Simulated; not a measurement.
# Timings for SiN2H2IF: r²SCAN, CCSD(T) and more

SiN2H2IF (SMILES N=N[SiH](F)I) has 7 atoms, and is taken here as neutral and with spin multiplicity 1. A run at the CCSD(T)/def2-SVP level (96 basis functions) finished in 35 s, on 1 thread of an Intel Xeon at 2.5 GHz (Skylake/Cascade Lake). Every run below took under a minute.

Neighbour distances include: Si–I 2.44 Å, Si–F 1.62 Å, Si–N 1.80 Å, N–N 1.24 Å. Single points, run with an electronic-structure code. Settings: core potential. Each one ran with 1 thread of an Intel Xeon at 2.5 GHz (Skylake/Cascade Lake).
- PBE0 (def2-TZVPD, 234 functions; also forces): 31 s; energy −797.58099 hartree, HOMO–LUMO gap 4.52 eV, dipole 1.36 D
- MP2 (def2-TZVPP, 213 functions; 12 frozen orbitals): 25 s; energy −796.51273 hartree, correlation energy −1.25414 hartree
- CCSD(T) (def2-SVP, 96 functions; 12 frozen orbitals): 35 s; energy −795.63915 hartree, correlation energy −0.76540 hartree

No ratio to PBE0/def2-TZVPD is drawn for MP2/def2-TZVPP or CCSD(T)/def2-SVP, since the runs differ in settings.

Another geometry was used too. Neighbour distances include: Si–I 2.44 Å, Si–F 1.61 Å, Si–N 1.73 Å, N–N 1.21 Å. Single point, run with an electronic-structure code. Settings: def2-SVP (96 functions); no search from other starts; core potential. r²SCAN-D4 took 5.1 s on 1 thread of an Intel Xeon at 2.5 GHz (Skylake/Cascade Lake). Result: energy −797.51002 hartree.

The CCSD(T)/def2-SVP run was launched with `dft run input.yaml --threads 1 --pin off --max-ram 2610MiB --events-out events.jsonl --progress --plain --runs-dir runs`.

Each time is the wall time of a single run on a host shared with other jobs, which makes it rough. The times of the program are those of a development build of December 2026. Unless noted, its times include a search for a lower state from other starts. Results belong to these settings; their convergence is not shown here.
